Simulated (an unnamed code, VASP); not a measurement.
# Timings for HgZn3: PBE and r²SCAN

The system is a crystal of composition HgZn3. A run at the r²SCAN level (8 atoms, 6×6×7 k mesh) needed 24 min in VASP, with 1 MPI rank on an AMD EPYC (Zen 5).

Starting cell: 8 atoms, space group P6_3/mmc, edges of 5.879, 5.879 and 4.608 Å, angles of 90°, 90° and 120°, 17.24 Å³ per atom. Relaxation of cell and atoms, run with the unnamed code. Settings: plane waves to 420 eV with PAW; a 6×6×8 k mesh; no spin polarisation; PBE. Result: relaxed volume 17.45 Å³/atom, no gap.

Another cell: 8 atoms, space group P6_3/mmc, edges of 6.180, 6.180 and 4.967 Å, angles of 90°, 90° and 120°, 20.53 Å³ per atom. Single point with forces, stress and fields on a grid, computed with VASP 6.6.1. Settings: plane waves to 550 eV with PAW (Hg, Zn); a 6×6×7 k mesh; no spin polarisation. r²SCAN took 24 min with 1 MPI rank on an AMD EPYC (Zen 5). Result: no gap, pressure −8.4 GPa, largest force 0.193 eV/Å.

The time of r²SCAN includes a first step with PBE, which took 5.1 min.

Each step of the r²SCAN run was launched with `mpirun -np 1 vasp_std > vasp.out`.

Times are wall-clock times, each measured once on a shared host, where other jobs can slow it. The unnamed code was a development build of December 2026. The results hold for the settings shown, and need not be converged.
